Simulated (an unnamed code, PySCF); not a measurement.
# Timings for C6H7Al: r²SCAN and more

C6H7Al (SMILES [AlH2][C]12C=CC1C=C2) has 14 atoms, and is taken here as neutral and with spin multiplicity 1.

Neighbour distances: Al–C 1.98 Å, C–C 1.33 to 1.59 Å, Al–H 1.55 Å, C–H 1.07 to 1.09 Å. Single points, computed with the unnamed code. Each run used 4 threads of an Arm Neoverse V1.

| Method | Basis | Energy (hartree) | Wall time | Notes |
| --- | --- | --- | --- | --- |
| r²SCAN-D4 | def2-SVP (137 functions) | −474.71370 | 2.2 s | no search from other starts |
| HF | STO-3G (46 functions) | −467.36694 | 0.18 s |  |

No cost ratio is given, since the runs differ in settings.

Another geometry was used too. Neighbour distances: Al–C 1.99 Å, C–C 1.33 to 1.59 Å, Al–H 1.55 Å, C–H 1.07 to 1.09 Å. NMR calculation with field gradients and fields on a grid, run with PySCF 2.14.0 (with in-house routines). Settings: pcSseg-1 (161 functions); density fitting; PBE0. Result: mean C shielding 64.7 ppm, mean H shielding 25.58 ppm, HOMO–LUMO gap 5.53 eV.

The r²SCAN-D4/def2-SVP run was launched with `dft run input.yaml --threads 4 --pin off --max-ram 7830MiB --events-out events.jsonl --progress --plain --runs-dir runs`.

Times are wall-clock times, each measured once on a shared host, where other jobs can slow it. The times of the unnamed code are those of a development build of December 2026. Unless noted, its times include a search for a lower state from other starts. Results belong to these settings; their convergence is not shown here.
